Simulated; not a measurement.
# What PBE and PBE0 cost for Ti3Si3

Ti3Si3 has 6 atoms, and is taken here with a charge of +1 and with spin multiplicity 2. A run at the PBE0-D4/def2-TZVP level (246 basis functions) finished in 2.3 min, on 4 threads of an AMD EPYC 7B13 (Zen 3). Every run below took under five minutes.

Neighbour distances: Ti–Ti 2.40 to 3.02 Å, Ti–Si 2.41 to 2.54 Å, Si–Si 2.46 Å. Single points, computed with an electronic-structure code. Settings: def2-TZVP (246 functions); unrestricted; no search from other starts. Each one ran with 4 threads of an AMD EPYC 7B13 (Zen 3).
- PBE-D4 (started from an earlier run): 14 s; energy −3415.56158 hartree
- r²SCAN-D4 (started from an earlier run): 67 s; energy −3416.43970 hartree
- PBE0-D4: 2.3 min; energy −3415.60555 hartree

No ratio to PBE-D4 is drawn for r²SCAN-D4 or PBE0-D4, because of different settings or a start from an earlier run. ⟨S²⟩ of the unrestricted determinant reaches 2.04, against 0.75 for a pure spin state.

The PBE0-D4 run was launched with `dft run in.yaml --threads 4 --pin off --events-out ev --progress --plain --max-ram 4787MiB`.

Each time is the wall time of a single run on a shared host, where other jobs can slow it. The program was a development build of December 2026, and later builds may differ in speed. The results hold for the settings shown, and need not be converged.
